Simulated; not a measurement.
# The cost of calculations on Mg15NO16

The system is a supercell of composition Mg15NO16 with a charge of +2 per cell. A run at the HSE06 level (32 atoms, 1×1×1 shifted k mesh) took 23 s, on 8 threads of an AMD EPYC 9R45 (Zen 5), building on an earlier run.

Cell: 32 atoms, edges of 7.369 Å, angles of 109.5°, 9.63 Å³ per atom. Single points with forces, run with an electronic-structure code. Settings: a 1×1×1 shifted k mesh; spin-polarised; total moment held. Each one ran with 8 threads of an AMD EPYC 9R45 (Zen 5).
- LDA (plane waves to 420 eV with PAW (an earlier set)): 1.8 s; gap 0.88 eV, largest force 0.765 eV/Å, net moment 1.00 μB
- PBE (plane waves to 550 eV with PAW (an earlier set)): 2.4 s; gap 1.10 eV, largest force 0.008 eV/Å, net moment 1.00 μB
- r²SCAN (plane waves to 500 eV with PAW (an earlier set)): 3.8 s; gap 1.61 eV, largest force 0.475 eV/Å, net moment 1.00 μB
- HSE06 (plane waves to 420 eV with PAW (an earlier set); started from an earlier run; also populations, field gradients and analysis of states): 23 s; gap 2.88 eV, largest force 1.368 eV/Å, net moment 1.00 μB

No ratio to PBE is drawn for r²SCAN or HSE06, since the runs differ in settings. The gap is 2.00 eV wider with HSE06 than with LDA.

The HSE06 run was launched with `dft run input.yaml --threads 8 --pin off --max-ram 19783MiB --backend cpu --events-out ev --progress --plain --runs-dir out`.

Each time is the wall time of a single run on a host shared with other jobs, which makes it rough. The program was a development build of December 2026, and later builds may differ in speed. With spin, its times can include a search for a lower state. Gaps lie between the cell's highest filled and lowest empty level on the k mesh. The 1×1×1 mesh is coarse, and a denser one would cost more. Results belong to these settings; their convergence is not shown here.
